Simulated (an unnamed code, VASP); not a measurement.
The cost of calculations on Sn4TeSe3

The system is a crystal of composition Sn4TeSe3. A relaxation of cell and atoms at the r²SCAN+rVV10 level (8 atoms, 6×6×6 k mesh) needed 1.8 min in the unnamed code, on 4 threads of an Arm Neoverse V1.

Starting cell: 8 atoms, space group R-3m, edges of 14.093 Å, angles of 17.4°, 27.37 Å³ per atom. Relaxation of cell and atoms, computed with the unnamed code. Further output: fields on a grid. Settings: plane waves to 500 eV with PAW; a 6×6×6 k mesh; no spin polarisation. r²SCAN+rVV10 took 1.8 min on 4 threads of an Arm Neoverse V1. Result: relaxed volume 27.92 Å³/atom, gap 0.16 eV.

Another cell: 8 atoms, space group R-3m, edges of 14.099 Å, angles of 17.4°, 27.37 Å³ per atom. Single point with forces and stress, computed with VASP 6.6.1. Settings: plane waves to 500 eV with PAW (Se, Sn_d, Te); a 6×6×6 k mesh; no spin polarisation; PBEsol. Result: gap 0.24 eV, pressure 0.0 GPa.

The r²SCAN+rVV10 run was launched with:
    dft run input.yaml --threads 4 --pin off --max-ram 4608MiB --backend cpu --events-out ev --progress --plain --runs-dir out

Times are wall-clock times, each measured once on a host shared with other jobs, which makes it rough. The times of the unnamed code are those of a development build of December 2026. Gaps are read on the k mesh, which can miss the band edges. Results belong to these settings; their convergence is not shown here.
